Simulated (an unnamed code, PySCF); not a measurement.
# C2H9BrSi2: results and run times by method

C2H9BrSi2 (SMILES CC[SiH]([SiH3])Br) has 14 atoms, and is taken here as neutral and with spin multiplicity 1.

Neighbour distances include: Si–Br 2.25 Å, Si–Si 2.32 Å, Si–C 1.91 Å, C–C 1.52 Å. Single points, computed with the unnamed code. Each one ran with 2 threads of an Intel Xeon at 2.5 GHz (Skylake/Cascade Lake).

| Method | Basis | Energy (hartree) | Wall time | Notes |
| --- | --- | --- | --- | --- |
| r²SCAN-D4 | def2-SVP (141 functions) | −3234.15129 | 10 s | no search from other starts |
| HF | STO-3G (55 functions) | −3196.01257 | 2.1 s |  |

No ratio is drawn from the two times, since the runs differ in settings.

Another geometry was used too. Neighbour distances include: Si–Br 2.25 Å, Si–Si 2.32 Å, Si–C 1.90 Å, C–C 1.52 Å. NMR calculation with field gradients and fields on a grid, computed with PySCF 2.14.0 (with in-house routines). Settings: pcSseg-1 (168 functions); density fitting; PBE0. Result: mean C shielding 172.6 ppm, mean H shielding 29.23 ppm, HOMO–LUMO gap 7.13 eV.

The r²SCAN-D4/def2-SVP run was launched with `dft run input.yaml --threads 2 --pin off --max-ram 4350MiB --events-out events.jsonl --progress --plain --runs-dir runs`.

Times are wall-clock times, each measured once on a shared host, where other jobs can slow it. The times of the unnamed code are those of a development build of December 2026. Unless noted, its times include a search for a lower state from other starts. Results belong to these settings; their convergence is not shown here.
